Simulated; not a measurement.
# What HF and r²SCAN cost for CH5GaS

CH5GaS has 8 atoms, and is taken here as neutral and with spin multiplicity 1. A run at the r²SCAN-D4/def2-SVP level (89 basis functions) finished in 8.9 s, on 2 threads of an Intel Xeon at 2.5 GHz (Skylake/Cascade Lake). Every run below took under ten seconds.

Neighbour distances include: Ga–C 2.00 Å, C–S 1.74 Å, Ga–H 1.59 to 1.67 Å, S–H 1.37 to 1.41 Å. Single points, computed with an electronic-structure code. Each one ran with 2 threads of an Intel Xeon at 2.5 GHz (Skylake/Cascade Lake).

| Method | Basis | Energy (hartree) | Wall time | Notes |
| --- | --- | --- | --- | --- |
| r²SCAN-D4 | def2-SVP (89 functions) | −2363.56933 | 8.9 s | no search from other starts |
| HF | STO-3G (37 functions) | −2334.13476 | 2.8 s |  |

No ratio is drawn from the two times, since the runs differ in settings. A busy host probably lengthened the runs of r²SCAN-D4/def2-SVP and HF/STO-3G.

The r²SCAN-D4/def2-SVP run was launched with `dft run input.yaml --threads 2 --pin off --max-ram 4350MiB --events-out events.jsonl --progress --plain --runs-dir runs`.

Each time is the wall time of a single run on a host shared with other jobs, which makes it rough. The program was a development build of December 2026, and later builds may differ in speed. Unless noted, its times include a search for a lower state from other starts. Results belong to these settings; their convergence is not shown here.
